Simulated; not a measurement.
# The cost of calculations on MoSi

MoSi has 2 atoms, and is taken here as neutral and with spin multiplicity 1. A run at the CCSDT(Q)/def2-SVP level (49 basis functions) needed 23 s, on 1 thread of an Arm Neoverse V2.

Neighbour distances: Mo–Si 2.21 Å. Single points, computed with an electronic-structure code. Settings: core potential. Each one ran with 1 thread of an Arm Neoverse V2.

| Method | Basis | Energy (hartree) | Correlation energy (hartree) | Wall time | Notes |
| --- | --- | --- | --- | --- | --- |
| PBE | def2-SVP (49 functions) | −357.29448 | – | 33 s | unrestricted |
| r²SCAN | def2-SVP (49 functions) | −357.41418 | – | 65 s | unrestricted |
| HF | def2-SVP (49 functions) | −356.23148 | – | 5.0 s | unrestricted |
| B3LYP | def2-SVP (49 functions) | −357.44879 | – | 29 s | unrestricted |
| PBE0 | def2-SVP (49 functions) | −357.26839 | – | 39 s | unrestricted |
| ωB97M-V | def2-SVP (49 functions) | −357.27965 | – | 77 s | unrestricted |
| B2PLYP | def2-SVP (49 functions) | −357.07978 | – | 57 s | 9 frozen orbitals; unrestricted |
| MP2 | def2-SVPD (58 functions) | −356.40584 | −0.27209 | 2.8 s | 9 frozen orbitals |
| RPA@PBE | def2-SVP (49 functions) | −356.54694 | −0.40849 | 36 s | 9 frozen orbitals; unrestricted |
| CCSDT(Q) | def2-SVP (49 functions) | −356.43606 | −0.30381 | 23 s | 9 frozen orbitals |

No ratio to PBE/def2-SVP is drawn for the higher levels, because of different settings or searches for a lower state. ⟨S²⟩ of the unrestricted determinant reaches 3.44, against 0.00 for a pure spin state. The T1 diagnostic reaches 0.081, so coupled cluster is less dependable here than usual.

The CCSDT(Q)/def2-SVP run was launched with `dft run in.yaml --threads 1 --pin off --events-out ev --progress --plain --max-ram 2393MiB`.

Times are wall-clock times, each measured once on a shared host, where other jobs can slow it. The times of the program are those of a development build of December 2026. Unless noted, its times include a search for a lower state from other starts. Results belong to these settings; their convergence is not shown here.
